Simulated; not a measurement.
# C2H6ClFSn: results and run times by method

C2H6ClFSn (SMILES C[C](F)(Cl)[SnH3]) has 11 atoms, and is taken here as neutral and with spin multiplicity 1. A run at the CCSD(T)/def2-TZVPP level (269 basis functions) needed 3.5 s, on one NVIDIA H100 GPU and 2 threads of an AMD EPYC 7R13 (Zen 3). Every run below took under a minute.

Neighbour distances include: Sn–C 2.19 Å, C–Cl 1.80 Å, C–F 1.38 Å, C–C 1.50 Å. Single points, run with an electronic-structure code. Settings: core potential.

| Method | Basis | Energy (hartree) | Correlation energy (hartree) | HOMO–LUMO gap (eV) | Dipole (D) | Wall time | Hardware | Notes |
| --- | --- | --- | --- | --- | --- | --- | --- | --- |
| PBE-D4 | def2-TZVPP (269 functions) | −853.83209 | – | 5.38 | 1.86 | 4.1 s | 2 threads, AMD EPYC 7R13 (Zen 3) | also forces |
| r²SCAN-D4 | def2-TZVPP (269 functions) | −854.18438 | – | 5.92 | 2.00 | 7.5 s | 2 threads, AMD EPYC 7R13 (Zen 3) | also forces |
| B3LYP-D4 | def2-TZVPP (269 functions) | −854.32934 | – | 7.02 | 2.01 | 9.0 s | 2 threads, AMD EPYC 7R13 (Zen 3) | also forces |
| PBE0-D4 | def2-TZVPP (269 functions) | −853.88991 | – | 7.47 | – | 5.5 s | 2 threads, AMD EPYC 7R13 (Zen 3) |  |
| ωB97M-V | def2-TZVPP (269 functions) | −854.07745 | – | 11.13 | 2.05 | 20 s | 2 threads, AMD EPYC 7R13 (Zen 3) | also forces |
| B2PLYP | def2-TZVPP (269 functions) | −853.74901 | – | – | – | 12 s | 2 threads, AMD EPYC 7R13 (Zen 3) | 12 frozen orbitals |
| MP2 | def2-QZVPP (503 functions) | −852.98742 | −1.40118 | – | – | 3.4 s | 1 × NVIDIA H100 + 2 threads, AMD EPYC 7R13 (Zen 3) | 12 frozen orbitals |
| CCSD(T) | def2-TZVPP (269 functions) | −852.76831 | −1.20445 | – | – | 3.5 s | 1 × NVIDIA H100 + 2 threads, AMD EPYC 7R13 (Zen 3) | 12 frozen orbitals |

At the same numerical settings on the same kind of machine, r²SCAN-D4/def2-TZVPP took about 1.9 times as long as PBE-D4/def2-TZVPP, and ωB97M-V/def2-TZVPP about 4.9 times. No ratio to PBE-D4/def2-TZVPP is drawn for some of the others, since the runs differ in hardware or settings.

Neighbour distances at the start include: Sn–C 2.22 Å, C–Cl 1.83 Å, C–F 1.38 Å, C–C 1.51 Å. Geometry optimisation, computed with an electronic-structure code. Settings: def2-TZVP (216 functions); core potential. PBE0-D4 took 17 s on one NVIDIA H100 GPU and 2 threads of an AMD EPYC 7R13 (Zen 3). Result: energy −853.88838 hartree, dipole 2.02 D.

The CCSD(T)/def2-TZVPP run was launched with `dft run in.yaml --threads 2 --pin off --events-out ev --progress --plain --max-ram 22528MiB --backend cuda --devices 0, --max-vram 18GiB`.

Each time is the wall time of a single run on a host shared with other jobs, which makes it rough. Other jobs may have used the GPU too. The program was a development build of December 2026, and later builds may differ in speed. Unless noted, its times include a search for a lower state from other starts. The results hold for the settings shown, and need not be converged.
